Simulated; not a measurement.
# BSi2PH8: results and run times by method

BSi2PH8 (SMILES [SiH2+][BH2-][SiH2]P) has 12 atoms, and is taken here as neutral and with spin multiplicity 1. A run at the r²SCAN-D4/def2-SVP level (108 basis functions) needed 1.1 s, on 2 threads of an Intel Xeon 6975P-C (Granite Rapids). Every run below took under ten seconds.

Neighbour distances include: Si–P 2.27 Å, B–Si 1.95 to 2.02 Å, P–H 1.37 to 1.38 Å, Si–H 1.48 Å. Single points, computed with an electronic-structure code. Each run used 2 threads of an Intel Xeon 6975P-C (Granite Rapids).

| Method | Basis | Energy (hartree) | HOMO–LUMO gap (eV) | Wall time | Notes |
| --- | --- | --- | --- | --- | --- |
| r²SCAN-D4 | def2-SVP (108 functions) | −949.52494 | 2.99 | 1.1 s | no search from other starts |
| HF | STO-3G (40 functions) | −937.08846 | – | 0.12 s |  |

No cost ratio is given, since the runs differ in settings.

The r²SCAN-D4/def2-SVP run was launched with `dft run input.yaml --threads 2 --pin off --max-ram 4350MiB --events-out events.jsonl --progress --plain --runs-dir runs`.

Times are wall-clock times, each measured once on a host shared with other jobs, which makes it rough. The times of the program are those of a development build of December 2026. Unless noted, its times include a search for a lower state from other starts. The results hold for the settings shown, and need not be converged.
